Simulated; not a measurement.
# Timings for C3H4AlNO: LDA, CCSD(T) and more

C3H4AlNO (SMILES C=[N][Al]1[O][C]1=C) has 10 atoms, and is taken here as neutral and with spin multiplicity 1. A run at the CCSD(T)/def2-TZVPP level (253 basis functions) needed 42 s, on 4 threads of an Intel Xeon 6975P-C (Granite Rapids).

Neighbour distances include: Al–O 1.72 Å, Al–N 1.72 Å, Al–C 1.84 Å, C–O 1.42 Å. Single points, computed with an electronic-structure code. Each run used 4 threads of an Intel Xeon 6975P-C (Granite Rapids).

| Method | Basis | Energy (hartree) | Correlation energy (hartree) | HOMO–LUMO gap (eV) | Dipole (D) | Wall time | Notes |
| --- | --- | --- | --- | --- | --- | --- | --- |
| LDA | def2-TZVPP (253 functions) | −486.09083 | – | 2.09 | – | 0.75 s |  |
| revPBE-D4 | def2-TZVPP (253 functions) | −489.09237 | – | 2.15 | – | 1.1 s |  |
| B97M-V | def2-TZVPP (253 functions) | −489.10697 | – | 2.59 | – | 4.0 s |  |
| r²SCAN-D4 | def2-TZVPP (253 functions) | −489.03246 | – | 2.48 | 4.75 | 2.1 s | also forces |
| HSE06-D4 | def2-TZVPP (253 functions) | −488.77571 | – | 3.46 | – | 1.6 s |  |
| PBE0-D4 | def2-TZVPP (253 functions) | −488.79441 | – | 4.25 | – | 1.6 s |  |
| r²SCANh-D4 | def2-TZVPP (253 functions) | −489.01392 | – | 3.28 | – | 2.5 s |  |
| PBE-QIDH | def2-TZVPP (253 functions) | −488.65646 | – | – | – | 3.1 s | 10 frozen orbitals |
| MP2 | def2-QZVPP (475 functions) | −488.27791 | −1.03844 | – | – | 13 s | 10 frozen orbitals |
| RPA@PBE | def2-TZVPP (253 functions) | −488.69365 | −1.54407 | – | – | 3.6 s | 10 frozen orbitals |
| CCSD(T) | def2-TZVPP (253 functions) | −488.26262 | −1.04154 | – | – | 42 s | 10 frozen orbitals |

At the same numerical settings on the same kind of machine, PBE-QIDH/def2-TZVPP took about 2.8 times as long as revPBE-D4/def2-TZVPP, RPA@PBE/def2-TZVPP about 3.3 times and CCSD(T)/def2-TZVPP about 38 times. No ratio to revPBE-D4/def2-TZVPP is drawn for r²SCAN-D4/def2-TZVPP or MP2/def2-QZVPP, since the runs differ in settings.

The CCSD(T)/def2-TZVPP run was launched with `dft run in.yaml --threads 4 --pin off --events-out ev --progress --plain --max-ram 10444MiB`.

Each time is the wall time of a single run on a shared host, where other jobs can slow it. The times of the program are those of a development build of December 2026. Unless noted, its times include a search for a lower state from other starts. Results belong to these settings; their convergence is not shown here.
